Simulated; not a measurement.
# The cost of calculations on CH5FGeS

CH5FGeS (SMILES [CH3][GeH]([F])[SH]) has 9 atoms, and is taken here as neutral and with spin multiplicity 1. A run at the CCSD(T)/def2-TZVPP level (222 basis functions) needed 47 s, on 4 threads of an Intel Xeon Platinum 8581C (Emerald Rapids). Every run below took under a minute.

Neighbour distances include: Ge–S 2.21 Å, Ge–F 1.75 Å, Ge–C 1.93 Å, Ge–H 1.53 Å. Single points, computed with an electronic-structure code. Each run used 4 threads of an Intel Xeon Platinum 8581C (Emerald Rapids).

| Method | Basis | Energy (hartree) | Correlation energy (hartree) | HOMO–LUMO gap (eV) | Dipole (D) | Wall time | Notes |
| --- | --- | --- | --- | --- | --- | --- | --- |
| LDA | def2-TZVPP (222 functions) | −2610.73903 | – | 5.62 | – | 0.70 s |  |
| BLYP-D4 | def2-TZVPP (222 functions) | −2616.33322 | – | 5.61 | – | 1.0 s |  |
| B97M-V | def2-TZVPP (222 functions) | −2615.78092 | – | 6.39 | – | 3.4 s |  |
| r²SCAN-D4 | def2-TZVPP (222 functions) | −2616.20378 | – | 6.33 | 2.62 | 2.0 s | also forces |
| HF | aug-cc-pVDZ (154 functions) | −2613.18221 | – | – | – | 0.65 s |  |
| HSE06-D4 | def2-TZVPP (222 functions) | −2615.74807 | – | 7.21 | – | 1.8 s |  |
| PBE0-D4 | def2-TZVPP (222 functions) | −2615.76200 | – | 7.99 | – | 1.6 s |  |
| r²SCAN0-D4 | def2-TZVPP (222 functions) | −2616.16404 | – | 8.37 | – | 2.1 s |  |
| PBE-QIDH | def2-TZVPP (222 functions) | −2615.33043 | – | – | – | 2.6 s | 16 frozen orbitals |
| MP2 | def2-QZVPP (423 functions) | −2614.50759 | −1.17807 | – | – | 11 s | 16 frozen orbitals |
| RPA@PBE | def2-TZVPP (222 functions) | −2614.58580 | −1.38254 | – | – | 2.2 s | 16 frozen orbitals |
| CCSD(T) | def2-TZVPP (222 functions) | −2614.19847 | −0.92913 | – | – | 47 s | 16 frozen orbitals |

At the same numerical settings on the same kind of machine, PBE-QIDH/def2-TZVPP took about 2.6 times as long as BLYP-D4/def2-TZVPP, RPA@PBE/def2-TZVPP about 2.2 times and CCSD(T)/def2-TZVPP about 47 times. No ratio to BLYP-D4/def2-TZVPP is drawn for r²SCAN-D4/def2-TZVPP or MP2/def2-QZVPP, since the runs differ in settings.

The CCSD(T)/def2-TZVPP run was launched with `dft run in.yaml --threads 4 --pin off --events-out ev --progress --plain --max-ram 10444MiB`.

Times are wall-clock times, each measured once on a host shared with other jobs, which makes it rough. The times of the program are those of a development build of December 2026. Unless noted, its times include a search for a lower state from other starts. Results belong to these settings; their convergence is not shown here.
